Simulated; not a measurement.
# How long does CCSD(T) take for SnSiNH5O?

SnSiNH5O (SMILES [OH][SnH]1[NH][SiH2]1) has 9 atoms, and is taken here as neutral and with spin multiplicity 1. A run at the CCSD(T)/def2-TZVPP level (224 basis functions) needed 86 s, on 4 threads of an AMD EPYC 7B13 (Zen 3).

Neighbour distances include: Sn–Si 2.48 Å, Sn–O 1.97 Å, Sn–N 2.09 Å, Si–N 1.69 Å. Single points, run with an electronic-structure code. Settings: core potential. Each one ran with 4 threads of an AMD EPYC 7B13 (Zen 3).

| Method | Basis | Energy (hartree) | Correlation energy (hartree) | HOMO–LUMO gap (eV) | Dipole (D) | Wall time | Notes |
| --- | --- | --- | --- | --- | --- | --- | --- |
| LDA | def2-TZVPP (224 functions) | −634.34085 | – | 3.44 | – | 0.95 s |  |
| revPBE-D4 | def2-TZVPP (224 functions) | −636.80634 | – | 3.55 | – | 1.5 s |  |
| B97M-V | def2-TZVPP (224 functions) | −636.73948 | – | 3.97 | – | 4.9 s |  |
| r²SCAN-D4 | def2-TZVPP (224 functions) | −636.83317 | – | 3.95 | 1.69 | 3.0 s | also forces |
| BHLYP-D4 | def2-TZVPP (224 functions) | −636.70601 | – | 7.16 | – | 2.1 s |  |
| HSE06-D4 | def2-TZVPP (224 functions) | −636.57119 | – | 4.63 | – | 2.4 s |  |
| PBE0-D4 | def2-TZVPP (224 functions) | −636.58595 | – | 5.38 | – | 2.0 s |  |
| PBE-QIDH | def2-TZVPP (224 functions) | −636.28044 | – | – | – | 4.0 s | 11 frozen orbitals |
| MP2 | def2-QZVPP (416 functions) | −635.74410 | −1.16163 | – | – | 12 s | 11 frozen orbitals |
| RPA@PBE | def2-TZVPP (224 functions) | −635.89670 | −1.39976 | – | – | 4.8 s | 11 frozen orbitals |
| CCSD(T) | def2-TZVPP (224 functions) | −635.51915 | −0.95486 | – | – | 86 s | 11 frozen orbitals |

With matching settings and hardware, PBE-QIDH/def2-TZVPP took about 2.7 times as long as revPBE-D4/def2-TZVPP, RPA@PBE/def2-TZVPP about 3.2 times and CCSD(T)/def2-TZVPP about 57 times. No ratio to revPBE-D4/def2-TZVPP is drawn for r²SCAN-D4/def2-TZVPP or MP2/def2-QZVPP, since the runs differ in settings.

The CCSD(T)/def2-TZVPP run was launched with `dft run in.yaml --threads 4 --pin off --events-out ev --progress --plain --max-ram 10444MiB`.

Each time is the wall time of a single run on a shared host, where other jobs can slow it. The times of the program are those of a development build of December 2026. Unless noted, its times include a search for a lower state from other starts. Results belong to these settings; their convergence is not shown here.
